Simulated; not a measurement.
# Timings for C3HFK: r²SCAN, CCSD(T) and more

C3HFK (SMILES FC=C=[C][K]) has 6 atoms, and is taken here as neutral and with spin multiplicity 2. A run at the CCSD(T)/def2-SVP level (85 basis functions) needed 20 s, on 2 threads of an Intel Xeon at 2.7 GHz. Every run below took under a minute.

Neighbour distances: K–C 2.60 Å, C–F 1.36 Å, C–C 1.27 to 1.36 Å, C–H 1.09 Å. Single points, computed with an electronic-structure code. Settings: unrestricted. Each run used 2 threads of an Intel Xeon at 2.7 GHz.

| Method | Basis | Energy (hartree) | Correlation energy (hartree) | Dipole (D) | Wall time | Notes |
| --- | --- | --- | --- | --- | --- | --- |
| PBE0 | def2-TZVPD (196 functions) | −814.25018 | – | 11.41 | 8.1 s | also forces |
| MP2 | def2-TZVPP (171 functions) | −813.59196 | −0.82636 | – | 7.8 s | 9 frozen orbitals |
| CCSD(T) | def2-SVP (85 functions) | −813.06309 | −0.62960 | – | 20 s | 9 frozen orbitals |

No ratio to PBE0/def2-TZVPD is drawn for MP2/def2-TZVPP or CCSD(T)/def2-SVP, since the runs differ in settings. ⟨S²⟩ of the unrestricted determinant reaches 1.00, against 0.75 for a pure spin state.

Another geometry was used too. Neighbour distances: K–C 2.50 Å, C–F 1.37 Å, C–C 1.24 to 1.35 Å, C–H 1.08 Å. Single point, computed with an electronic-structure code. Settings: def2-SVP (85 functions); unrestricted; no search from other starts. r²SCAN-D4 took 2.2 s on 2 threads of an Intel Xeon at 2.7 GHz. Result: energy −814.17907 hartree.

The CCSD(T)/def2-SVP run was launched with `dft run input.yaml --threads 2 --pin off --max-ram 4350MiB --events-out events.jsonl --progress --plain --runs-dir runs`.

Times are wall-clock times, each measured once on a shared host, where other jobs can slow it. The times of the program are those of a development build of December 2026. Unless noted, its times include a search for a lower state from other starts. Results belong to these settings; their convergence is not shown here.
